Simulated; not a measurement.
# SnNH2O at 3 levels of theory: results, times and hardware

SnNH2O (SMILES [NH2][Sn-]=[O]) has 5 atoms, and is taken here with a charge of −1 and with spin multiplicity 3, which need not be its ground state. A run at the CCSD(T)/def2-SVPD level (91 basis functions) finished in 57 s, on 1 thread of an Arm Neoverse V1.

Neighbour distances: Sn–O 2.09 Å, Sn–N 2.29 Å, N–H 1.03 Å. Single points, run with an electronic-structure code. Settings: unrestricted; core potential. Hardware for each run: 1 thread of an Arm Neoverse V1.
- MP2 (def2-TZVPPD, 167 functions; 6 frozen orbitals): 24 s; energy −344.59649 hartree, correlation energy −0.72967 hartree
- CCSD(T) (def2-SVPD, 91 functions; 6 frozen orbitals): 57 s; energy −344.20572 hartree, correlation energy −0.50111 hartree

No cost ratio is given, since the runs differ in settings.

Another geometry was used too. Neighbour distances: Sn–O 1.95 Å, Sn–N 2.19 Å, N–H 1.03 Å. Single point, computed with an electronic-structure code. Settings: def2-TZVPD (151 functions); unrestricted; core potential. PBE0 took 23 s on 1 thread of an Arm Neoverse V1. Result: energy −345.36922 hartree.

The CCSD(T)/def2-SVPD run was launched with `dft run input.yaml --threads 1 --pin off --max-ram 2610MiB --events-out events.jsonl --progress --plain --runs-dir runs`.

Times are wall-clock times, each measured once on a shared host, where other jobs can slow it. The times of the program are those of a development build of December 2026. Unless noted, its times include a search for a lower state from other starts. The results hold for the settings shown, and need not be converged.
